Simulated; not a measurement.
CH4AlGe: results and run times by method

CH4AlGe (SMILES [AlH2][CH]=[GeH]) has 7 atoms, and is taken here as neutral and with spin multiplicity 2. A run at the r²SCAN-D4/def2-SVP level (84 basis functions) needed 10 s, on 1 thread of an AMD EPYC (Zen 3).

Neighbour distances include: Ge–C 1.94 Å, Al–C 1.96 Å, Ge–H 1.65 Å, Al–H 1.55 to 1.56 Å. Single points, computed with an electronic-structure code. Settings: unrestricted. Each run used 1 thread of an AMD EPYC (Zen 3).

Method     Basis                    Energy (hartree)  Wall time  Notes
r²SCAN-D4  def2-SVP (84 functions)  −2359.40218       10 s       no search from other starts
HF         STO-3G (36 functions)    −2330.37982       2.9 s

No ratio is drawn from the two times, since the runs differ in settings. ⟨S²⟩ of the unrestricted determinant reaches 0.99, against 0.75 for a pure spin state.

The r²SCAN-D4/def2-SVP run was launched with:
    dft run input.yaml --threads 1 --pin off --max-ram 2610MiB --events-out events.jsonl --progress --plain --runs-dir runs

Times are wall-clock times, each measured once on a shared host, where other jobs can slow it. The program was a development build of December 2026, and later builds may differ in speed. Unless noted, its times include a search for a lower state from other starts. The results hold for the settings shown, and need not be converged.
